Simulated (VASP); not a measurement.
# Timings for ReSe2: PBE and r²SCAN

The system is a slab of composition ReSe2. A run at the r²SCAN level (3 atoms, 15×15×1 k mesh) needed 17 min in VASP, with 1 MPI rank on an AMD EPYC (Zen 5).

Cell: 3 atoms, edges of 3.131, 3.131 and 32.000 Å, angles of 90°, 90° and 120°. Single points with forces and stress, run with VASP 6.6.1. Settings: a 15×15×1 k mesh.
- PBE-D3(BJ) (plane waves to 520 eV with PAW (Re, Se); spin-polarised; also populations and fields on a grid): 9.9 min with 1 MPI rank on an Intel Xeon Platinum 8488C (Sapphire Rapids); no gap, largest force 0.049 eV/Å
- r²SCAN (plane waves to 580 eV with PAW (Re, Se); no spin polarisation): 17 min with 1 MPI rank on an AMD EPYC (Zen 5); no gap, largest force 0.223 eV/Å

No ratio is drawn from the two times, since the runs differ in hardware and settings. The time of r²SCAN includes a first step with PBE, which took 3.3 min.

Each step of the r²SCAN run was launched with `mpirun -np 1 vasp_std > vasp.out`.

Times are wall-clock times, each measured once on a host shared with other jobs, which makes it rough. Results belong to these settings; their convergence is not shown here.
